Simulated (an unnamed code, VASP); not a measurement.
# Timings for BeS: PBE, HSE06 and more

The system is a crystal of composition BeS. A run at the HSE06 level (2 atoms, 4×4×4 k mesh) needed 45 s in VASP, with 1 MPI rank on an Intel Xeon Platinum 8488C (Sapphire Rapids).

Cell: 2 atoms, space group Pm-3m, edges of 2.941 Å, angles of 90°, 12.72 Å³ per atom. Single points, computed with VASP 6.6.1. Settings: plane waves to 520 eV with PAW (Be, S); no spin polarisation. Each one ran with 1 MPI rank on an Intel Xeon Platinum 8488C (Sapphire Rapids).

| Method | k mesh | Gap (eV) | Pressure (GPa) | Wall time |
| --- | --- | --- | --- | --- |
| PBE | 6×6×6 | none | −2.3 | 2.7 s |
| r²SCAN | 6×6×6 | none | −1.0 | 11 s |
| HSE06 | 4×4×4 | none | −3.7 | 45 s |

No ratio to PBE is drawn for r²SCAN or HSE06, because of different settings or a very short run. The times of r²SCAN and HSE06 include a first step with PBE, which took 2.2 s and 1.9 s.

The cell is the same as above. Single points with forces and stress, run with the unnamed code. Settings: no spin polarisation.

| Method | Basis | k mesh | Gap (eV) | Pressure (GPa) | Hardware | Notes |
| --- | --- | --- | --- | --- | --- | --- |
| PBE | PAW, 420 eV | 6×6×6 | none | −2.2 | 4 threads, AMD EPYC (Zen 3) | also fields on a grid |
| r²SCAN | PAW, 500 eV | 8×8×8 | none | 0.0 | 2 threads, Arm Neoverse V1 | also bands on a path |
| HSE06 | PAW, 420 eV | 6×6×6 | none | −2.4 | 2 threads, Arm Neoverse V1 | also fields on a grid |

No ratio to PBE is drawn for r²SCAN or HSE06, since the runs differ in hardware or settings.

Starting cell: 2 atoms, space group Pm-3m, edges of 2.927 Å, angles of 90°, 12.53 Å³ per atom. Relaxation of cell and atoms, computed with the unnamed code. Settings: plane waves to 500 eV with PAW; an 8×8×8 k mesh; no spin polarisation; r²SCAN on 2 threads of an Arm Neoverse V1. Result: relaxed volume 12.72 Å³/atom, no gap.

Each step of the HSE06 (VASP) run was launched with `mpirun -np 1 vasp_std > vasp.out`.

Each time is the wall time of a single run on a shared host, where other jobs can slow it. The 4×4×4 mesh is coarse, and a denser one would cost more. Results belong to these settings; their convergence is not shown here.
